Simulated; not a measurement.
# How long does HSE06 take for Ti36SiO71?

The system is a supercell of composition Ti36SiO71. A run at the HSE06 level (108 atoms, 1×1×1 shifted k mesh) needed 46 s, on one NVIDIA GB200 GPU and 8 threads of an Arm Neoverse V2. Every run below took under a minute.

Cell: 108 atoms, edges of 11.311, 11.311 and 9.548 Å, angles of 90°, 11.31 Å³ per atom. Single points with forces, populations and analysis of states, computed with an electronic-structure code. Settings: a 1×1×1 shifted k mesh; no spin polarisation; symmetry off. Each one ran with one NVIDIA GB200 GPU and 8 threads of an Arm Neoverse V2.
- r²SCAN (plane waves to 500 eV with PAW): 4.9 s; gap 0.18 eV, largest force 0.299 eV/Å
- HSE06 (plane waves to 420 eV with PAW): 46 s; gap 0.40 eV, largest force 0.383 eV/Å

No cost ratio is given, since the runs differ in settings. At one k point in this cell, the results of HSE06 may be off.

The HSE06 run was launched with `dft run in.yaml --threads 8 --pin off --max-ram 118750MiB --runs-dir r --events-out ev --progress --plain --backend cuda --devices 0, --max-vram 170GiB`.

Each time is the wall time of a single run on a shared host, where other jobs can slow it. Other jobs may have used the GPU too. The times of the program are those of a development build of December 2026. Gaps lie between the cell's highest filled and lowest empty level on the k mesh. Results belong to these settings; their convergence is not shown here.
